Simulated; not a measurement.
# What HF and r²SCAN cost for BGeSiH6F

BGeSiH6F (SMILES [BH3-][Ge+]([F])[SiH3]) has 10 atoms, and is taken here as neutral and with spin multiplicity 1. A run at the r²SCAN-D4/def2-SVP level (108 basis functions) finished in 1.6 s, on 2 threads of an Arm Neoverse V2. Every run below took under ten seconds.

Neighbour distances include: Ge–Si 2.49 Å, Ge–F 1.83 Å, B–Ge 2.13 Å, Si–H 1.47 Å. Single points, run with an electronic-structure code. Hardware for each run: 2 threads of an Arm Neoverse V2.
- r²SCAN-D4 (def2-SVP, 108 functions; no search from other starts): 1.6 s; energy −2494.22764 hartree
- HF (STO-3G, 43 functions): 0.16 s; energy −2463.20983 hartree

No ratio is drawn from the two times, since the runs differ in settings.

The r²SCAN-D4/def2-SVP run was launched with `dft run input.yaml --threads 2 --pin off --max-ram 4350MiB --events-out events.jsonl --progress --plain --runs-dir runs`.

Each time is the wall time of a single run on a shared host, where other jobs can slow it. The program was a development build of December 2026, and later builds may differ in speed. Unless noted, its times include a search for a lower state from other starts. Results belong to these settings; their convergence is not shown here.
